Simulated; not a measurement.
# C2H8S2Si: results and run times by method

C2H8S2Si (SMILES CSC([SiH3])S) has 13 atoms, and is taken here as neutral and with spin multiplicity 1. A run at the CCSD(T)/def2-TZVPP level (300 basis functions) took 5.5 min, on 4 threads of an Arm Neoverse V1. Every run below took under ten minutes.

Neighbour distances include: C–S 1.80 to 1.81 Å, Si–C 1.89 Å, S–H 1.34 Å, Si–H 1.48 to 1.49 Å. Single points, run with an electronic-structure code. Each one ran with 4 threads of an Arm Neoverse V1.

| Method | Basis | Energy (hartree) | Correlation energy (hartree) | HOMO–LUMO gap (eV) | Dipole (D) | Wall time | Notes |
| --- | --- | --- | --- | --- | --- | --- | --- |
| PBE-D4 | def2-TZVPP (300 functions) | −1166.35751 | – | 4.25 | 1.67 | 3.9 s | also forces |
| r²SCAN-D4 | def2-TZVPP (300 functions) | −1166.82563 | – | 4.75 | 1.81 | 7.5 s | also forces |
| PBE0-D4 | def2-TZVPP (300 functions) | −1166.46624 | – | 6.35 | – | 5.5 s |  |
| ωB97M-V | def2-TZVPP (300 functions) | −1166.83672 | – | 10.31 | 1.75 | 19 s | also forces |
| ωB97X-V | def2-TZVPP (300 functions) | −1166.76930 | – | 10.74 | – | 13 s |  |
| B2PLYP | def2-TZVPP (300 functions) | −1166.49859 | – | – | – | 9.5 s | 17 frozen orbitals |
| MP2 | def2-QZVPP (564 functions) | −1165.37429 | −0.90174 | – | – | 36 s | 17 frozen orbitals |
| CCSD(T) | def2-TZVPP (300 functions) | −1165.38563 | −0.94868 | – | – | 5.5 min | 17 frozen orbitals |

With matching settings and hardware, r²SCAN-D4/def2-TZVPP took about 1.9 times as long as PBE-D4/def2-TZVPP, and ωB97M-V/def2-TZVPP about 4.9 times. No ratio to PBE-D4/def2-TZVPP is drawn for the other higher levels, since the runs differ in settings.

The CCSD(T)/def2-TZVPP run was launched with `dft run in.yaml --threads 4 --pin off --events-out ev --progress --plain --max-ram 10444MiB`.

Each time is the wall time of a single run on a shared host, where other jobs can slow it. The program was a development build of December 2026, and later builds may differ in speed. Unless noted, its times include a search for a lower state from other starts. The results hold for the settings shown, and need not be converged.
